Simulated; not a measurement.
# How long does r²SCAN take for Hf3Pt?

The system is a crystal of composition Hf3Pt. A relaxation of cell and atoms at the r²SCAN level (8 atoms, 6×6×8 k mesh) took 7.1 min, on 1 thread of an Arm Neoverse V1. Every run below took under ten minutes.

Starting cell: 8 atoms, space group P6_3/mmc, edges of 5.989, 5.989 and 5.140 Å, angles of 90°, 90° and 120°, 19.95 Å³ per atom. Relaxations of cell and atoms, computed with an electronic-structure code. Settings: a 6×6×8 k mesh; no spin polarisation. Hardware for each run: 1 thread of an Arm Neoverse V1.

| Method | Basis | Relaxed volume (Å³/atom) | Gap (eV) | Wall time |
| --- | --- | --- | --- | --- |
| PBE | PAW, 420 eV | 20.00 | none | 3.5 min |
| r²SCAN | PAW, 500 eV | 19.67 | none | 7.1 min |

No cost ratio is given, since the runs differ in settings.

The r²SCAN run was launched with `dft run input.yaml --threads 1 --pin off --max-ram 3072MiB --backend cpu --events-out ev --progress --plain --runs-dir out`.

Times are wall-clock times, each measured once on a shared host, where other jobs can slow it. The program was a development build of December 2026, and later builds may differ in speed. The results hold for the settings shown, and need not be converged.
